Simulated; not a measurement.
# How long does PBE0 take for TiAl9?

TiAl9 has 10 atoms, and is taken here with a charge of −1 and with spin multiplicity 3, which need not be its ground state. A run at the PBE0-D4/def2-TZVP level (378 basis functions) needed 3.5 min, on 4 threads of an Arm Neoverse V1.

Neighbour distances: Ti–Al 2.59 to 2.85 Å, Al–Al 2.54 to 2.97 Å. Single points, run with an electronic-structure code. Settings: def2-TZVP (378 functions); unrestricted; no search from other starts. Hardware for each run: 4 threads of an Arm Neoverse V1.

| Method | Energy (hartree) | Wall time | Notes |
| --- | --- | --- | --- |
| PBE-D4 | −3030.18095 | 1.8 min | started from an earlier run |
| r²SCAN-D4 | −3031.29197 | 4.4 min | started from an earlier run |
| PBE0-D4 | −3030.34505 | 3.5 min |  |

No ratio to PBE-D4 is drawn for r²SCAN-D4 or PBE0-D4, because of different settings or a start from an earlier run. ⟨S²⟩ of the unrestricted determinant reaches 2.69, against 2.00 for a pure spin state.

The PBE0-D4 run was launched with `dft run in.yaml --threads 4 --pin off --events-out ev --progress --plain --max-ram 6963MiB`.

Each time is the wall time of a single run on a host shared with other jobs, which makes it rough. The times of the program are those of a development build of December 2026. Results belong to these settings; their convergence is not shown here.
